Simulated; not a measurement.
# BiP at 3 levels of theory: results, times and hardware

The system is a crystal of composition BiP. A run at the r²SCAN level (4 atoms, 8×8×8 k mesh) needed 14 s, on 2 threads of an Arm Neoverse V2. Every run below took under a minute.

Cell: 4 atoms, space group P4/nmm, edges of 4.929, 4.929 and 4.407 Å, angles of 90°, 26.76 Å³ per atom. Single points with forces, stress and populations, run with an electronic-structure code. Settings: an 8×8×8 k mesh; no spin polarisation. Hardware for each run: 2 threads of an Arm Neoverse V2.

| Method | Basis | Gap (eV) | Pressure (GPa) | Largest force (eV/Å) | Wall time | Notes |
| --- | --- | --- | --- | --- | --- | --- |
| LDA | PAW, 420 eV | none | −3.8 | 0.155 | 5.4 s |  |
| PBEsol | PAW, 420 eV | none | −2.7 | 0.068 | 5.4 s |  |
| r²SCAN | PAW, 500 eV | none | −0.9 | 0.235 | 14 s | also fields on a grid |

No ratio to LDA is drawn for r²SCAN, since the runs differ in settings.

The r²SCAN run was launched with `dft run input.yaml --threads 2 --pin off --max-ram 2662MiB --backend cpu --events-out ev --progress --plain --runs-dir out`.

Times are wall-clock times, each measured once on a shared host, where other jobs can slow it. The times of the program are those of a development build of December 2026. Results belong to these settings; their convergence is not shown here.
